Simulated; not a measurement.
# Timings for Cu3H3: BLYP, CCSD(T) and more

Cu3H3 has 6 atoms, and is taken here with a charge of −1 and with spin multiplicity 2. A run at the CCSD(T)/def2-SVPD level (126 basis functions) took 47 s, on 4 threads of an Arm Neoverse V2, building on an earlier run. Every run below took under a minute.

Neighbour distances: Cu–Cu 2.45 to 2.48 Å, Cu–H 1.55 to 1.65 Å. Single points, computed with an electronic-structure code. Settings: unrestricted; no search from other starts; started from an earlier run. Each one ran with 4 threads of an Arm Neoverse V2.

| Method | Basis | Energy (hartree) | Correlation energy (hartree) | Wall time | Notes |
| --- | --- | --- | --- | --- | --- |
| BLYP-D4 | def2-TZVPD (171 functions) | −4923.75290 | – | 4.5 s |  |
| revPBE-D4 | def2-TZVPD (171 functions) | −4923.16993 | – | 3.8 s |  |
| r²SCAN-D4 | def2-TZVPD (171 functions) | −4923.41139 | – | 11 s |  |
| PBE0-D4 | def2-TZVPD (171 functions) | −4922.69939 | – | 7.5 s |  |
| r²SCAN0-D4 | def2-TZVPD (171 functions) | −4923.23527 | – | 14 s |  |
| PBE-QIDH | def2-TZVPD (171 functions) | −4921.83509 | – | 9.5 s | 27 frozen orbitals |
| MP2 | def2-TZVPD (171 functions) | −4919.93041 | −1.39059 | 5.0 s | 27 frozen orbitals |
| RPA@PBE | def2-TZVPD (171 functions) | −4920.14353 | −1.75917 | 7.5 s | 27 frozen orbitals |
| CCSD(T) | def2-SVPD (126 functions) | −4918.84894 | −0.98859 | 47 s | 27 frozen orbitals |

No ratio to BLYP-D4/def2-TZVPD is drawn for the higher levels, because of different settings or a start from an earlier run. The highest filled level lies above zero in at least one run, where the extra charge is then held only by the finite basis.

The CCSD(T)/def2-SVPD run was launched with `dft run in.yaml --threads 4 --pin off --events-out ev --progress --plain --max-ram 3916MiB`.

Each time is the wall time of a single run on a host shared with other jobs, which makes it rough. The times of the program are those of a development build of December 2026. The results hold for the settings shown, and need not be converged.
